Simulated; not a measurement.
# What r²SCAN0 and B97 cost for C5H8AlFO3

C5H8AlFO3 has 18 atoms, and is taken here with a charge of −1 and with spin multiplicity 2. A run at the B97/pcseg-2 level (416 basis functions) needed 12 s, on one NVIDIA H100 GPU and 4 threads of an AMD EPYC 7R13 (Zen 3).

Neighbour distances include: Al–F 1.65 Å, Al–O 1.69 to 1.81 Å, C–O 1.28 Å, C–C 1.39 to 1.49 Å. Single point, computed with an electronic-structure code. Settings: pcseg-2 (416 functions); unrestricted. B97 took 12 s on one NVIDIA H100 GPU and 4 threads of an AMD EPYC 7R13 (Zen 3). Result: energy −763.57278 hartree.

Another geometry was used too. Neighbour distances include: Al–F 1.57 Å, Al–O 1.69 to 1.93 Å, C–O 1.21 to 1.29 Å, C–C 1.38 to 1.47 Å. The geometry need not be a minimum. Single point, computed with an electronic-structure code. Settings: aug-cc-pVDZ (306 functions); unrestricted. r²SCAN0 took 39 s on one NVIDIA H100 GPU and 4 threads of an AMD EPYC 7R13 (Zen 3). Result: energy −763.22968 hartree.

The B97/pcseg-2 run was launched with `dft run in.yaml --threads 4 --pin off --events-out ev --progress --plain --max-ram 66560MiB --backend cuda --devices 0, --max-vram 37GiB`.

Each time is the wall time of a single run on a shared host, where other jobs can slow it. Other jobs may have used the GPU too. The times of the program are those of a development build of December 2026. Unless noted, its times include a search for a lower state from other starts. Results belong to these settings; their convergence is not shown here.
